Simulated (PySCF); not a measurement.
# C3HClN2OSe: results and run times by method

C3HClN2OSe (SMILES O=Cc1n[se]nc1Cl) has 9 atoms, and is taken here as neutral and with spin multiplicity 1. A TDDFT calculation at the PBE0/def2-SVPD level (199 basis functions) took 30 s in PySCF, on 1 thread of an Arm Neoverse V2. Every run below took under a minute.

Neighbour distances include: N–Se 1.74 to 1.76 Å, C–Cl 1.69 Å, C–O 1.20 Å, C–N 1.30 to 1.31 Å. TDDFT calculations with polarisability, computed with PySCF 2.14.0 (with in-house routines). Settings: density fitting. Each one ran with 1 thread of an Arm Neoverse V2.

| Method | Basis | Lowest singlet excitation (eV) | HOMO–LUMO gap (eV) | Wall time | Notes |
| --- | --- | --- | --- | --- | --- |
| PBE0 | def2-SVPD (199 functions) | 3.21 | 4.95 | 30 s | 6 singlets and 2 triplets |
| mPW1PW91 | 6-31G (96 functions) | 3.25 | 5.03 | 7.9 s | 1 singlet and 2 triplets |

No cost ratio is given, since the runs differ in settings.

Each time is the wall time of a single run on a host shared with other jobs, which makes it rough. The results hold for the settings shown, and need not be converged.
